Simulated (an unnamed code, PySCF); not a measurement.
# What r²SCAN and MP2 cost for BSi4H11

BSi4H11 (SMILES B[Si]([SiH3])([SiH3])[SiH3]) has 16 atoms, and is taken here as neutral and with spin multiplicity 1. A run at the MP2/def2-TZVPP level (353 basis functions) took 17 s in the unnamed code, on 2 threads of an Intel Xeon Platinum 8259CL (Cascade Lake).

Neighbour distances: Si–Si 2.35 to 2.37 Å, B–Si 2.00 Å, Si–H 1.49 Å, B–H 1.21 Å. Single points, run with the unnamed code. Each one ran with 2 threads of an Intel Xeon Platinum 8259CL (Cascade Lake).

| Method | Basis | Energy (hartree) | Correlation energy (hartree) | Wall time | Notes |
| --- | --- | --- | --- | --- | --- |
| MP2 | def2-TZVPP (353 functions) | −1187.43934 | −0.61096 | 17 s | 21 frozen orbitals |
| CCSD(T) | def2-SVP (141 functions) | −1187.00313 | −0.60901 | 17 s | 21 frozen orbitals |

No cost ratio is given, since the runs differ in settings.

Another geometry was used too. Neighbour distances: Si–Si 2.34 to 2.36 Å, B–Si 1.99 Å, Si–H 1.50 Å, B–H 1.21 Å. NMR calculation with field gradients and fields on a grid, run with PySCF 2.14.0 (with in-house routines). Settings: pcSseg-1 (168 functions); density fitting; PBE0. Result: mean H shielding 26.27 ppm, HOMO–LUMO gap 5.41 eV.

Another geometry was used too. Neighbour distances: Si–Si 2.34 to 2.35 Å, B–Si 1.95 Å, Si–H 1.46 to 1.47 Å, B–H 1.17 Å. Single point, run with the unnamed code. Settings: def2-SVP (141 functions); no search from other starts. r²SCAN-D4 took 3.3 s on 2 threads of an Intel Xeon Platinum 8259CL (Cascade Lake). Result: energy −1188.87136 hartree, HOMO–LUMO gap 3.91 eV.

The MP2/def2-TZVPP run was launched with `dft run input.yaml --threads 2 --pin off --max-ram 5220MiB --events-out events.jsonl --progress --plain --runs-dir runs`.

Times are wall-clock times, each measured once on a host shared with other jobs, which makes it rough. The unnamed code was a development build of December 2026, and later builds may differ in speed. Unless noted, its times include a search for a lower state from other starts. The results hold for the settings shown, and need not be converged.
